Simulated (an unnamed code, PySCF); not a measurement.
# BSiH4: results and run times by method

BSiH4 has 6 atoms, and is taken here with a charge of −1 and with spin multiplicity 3, which need not be its ground state. A run at the CCSD(T)/ma-def2-TZVP level (100 basis functions) needed 86 s in PySCF, on 1 thread of an Arm Neoverse V1.

Neighbour distances: B–Si 1.94 Å, Si–H 1.52 to 1.53 Å, B–H 1.22 Å. Single points, computed with PySCF 2.14.0 (with in-house routines). Settings: ma-def2-TZVP (100 functions); unrestricted. Hardware for each run: 1 thread of an Arm Neoverse V1.
- HF (density fitting): 0.71 s; energy −315.87695 hartree
- B3LYP-D3(BJ) (density fitting): 2.5 s; energy −316.71622 hartree
- MP2 (6 frozen orbitals): 3.1 s; energy −316.08994 hartree, correlation energy −0.21298 hartree
- CCSD(T) (6 frozen orbitals): 86 s; energy −316.14040 hartree, correlation energy −0.26344 hartree

On like hardware and at like settings, CCSD(T) took about 28 times as long as MP2. The highest filled level lies above zero in at least one run, where the extra charge is then held only by the finite basis. MP2 gives 81 % of the correlation energy of CCSD(T).

Another geometry was used too. Neighbour distances: B–Si 1.89 Å, Si–H 1.54 to 1.57 Å, B–H 1.22 Å. Single point, computed with the unnamed code. Settings: def2-SVPD (76 functions); unrestricted; no search from other starts. r²SCAN-D4 result: energy −316.49505 hartree.

The highest filled level lies above zero in at least one run, where the extra charge is then held only by the finite basis.

The r²SCAN-D4/def2-SVPD run was launched with `dft run input.yaml --threads 1 --pin off --max-ram 2610MiB --events-out events.jsonl --progress --plain --runs-dir runs`.

Each time is the wall time of a single run on a host shared with other jobs, which makes it rough. Results belong to these settings; their convergence is not shown here.
